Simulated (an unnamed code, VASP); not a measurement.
# TaSi17N24H at 2 levels of theory: results, times and hardware

The system is a supercell of composition TaSi17N24H. A run at the HSE06 level (43 atoms, 1×1×1 shifted k mesh) finished in 38 s in the unnamed code, on 7 threads of an Arm Neoverse V2.

Cell: 43 atoms, edges of 7.625, 7.625 and 8.731 Å, angles of 90°, 90° and 120°, 10.22 Å³ per atom. Single point with forces, populations and analysis of states, run with the unnamed code. Settings: plane waves to 420 eV with PAW; a 1×1×1 shifted k mesh; no spin polarisation; symmetry off. HSE06 took 38 s on 7 threads of an Arm Neoverse V2. Result: gap 4.03 eV, largest force 0.266 eV/Å.

The cell is the same as above. Single point with forces and stress, run with VASP 6.6.1. Settings: plane waves to 520 eV with PAW (H, N, Si, Ta_pv); a 1×1×1 shifted k mesh; no spin polarisation; symmetry off. PBEsol result: gap 2.52 eV, pressure 5.4 GPa, largest force 0.234 eV/Å.

A busy host probably lengthened the run of PBEsol.

The HSE06 run was launched with `dft run in.yaml --threads 7 --pin off --max-ram 13300MiB --runs-dir r --events-out ev --progress --plain`.

Times are wall-clock times, each measured once on a shared host, where other jobs can slow it. The unnamed code was a development build of December 2026, and later builds may differ in speed. Gaps lie between the cell's highest filled and lowest empty level on the k mesh. The 1×1×1 mesh is coarse, and a denser one would cost more. The results hold for the settings shown, and need not be converged.
